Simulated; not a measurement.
# The cost of calculations on LiNbN2

The system is a crystal of composition LiNbN2. A run at the r²SCAN level (16 atoms, 5×7×4 k mesh) finished in 46 s, on 1 thread of an Intel Xeon Platinum 8375C (Ice Lake). Every run below took under a minute.

Cell: 16 atoms, space group Pnma, edges of 6.134, 4.244 and 7.363 Å, angles of 90°, 11.98 Å³ per atom. Single points with forces and stress, run with an electronic-structure code. Settings: no spin polarisation.

| Method | Basis | k mesh | Gap (eV) | Pressure (GPa) | Largest force (eV/Å) | Wall time | Hardware | Notes |
| --- | --- | --- | --- | --- | --- | --- | --- | --- |
| PBE | PAW, 420 eV | 4×4×4 | 1.08 | −1.9 | 0.287 | 6.9 s | 1 thread, AMD EPYC 9R45 (Zen 5) |  |
| r²SCAN | PAW, 500 eV | 5×7×4 | 1.35 | −4.3 | 0.450 | 46 s | 1 thread, Intel Xeon Platinum 8375C (Ice Lake) | also populations and field gradients |

No ratio is drawn from the two times, since the runs differ in hardware and settings.

The r²SCAN run was launched with `dft run input.yaml --threads 1 --pin off --max-ram 3072MiB --backend cpu --events-out ev --progress --plain --runs-dir out`.

Times are wall-clock times, each measured once on a shared host, where other jobs can slow it. The times of the program are those of a development build of December 2026. Gaps are read on the k mesh, which can miss the band edges. The results hold for the settings shown, and need not be converged.
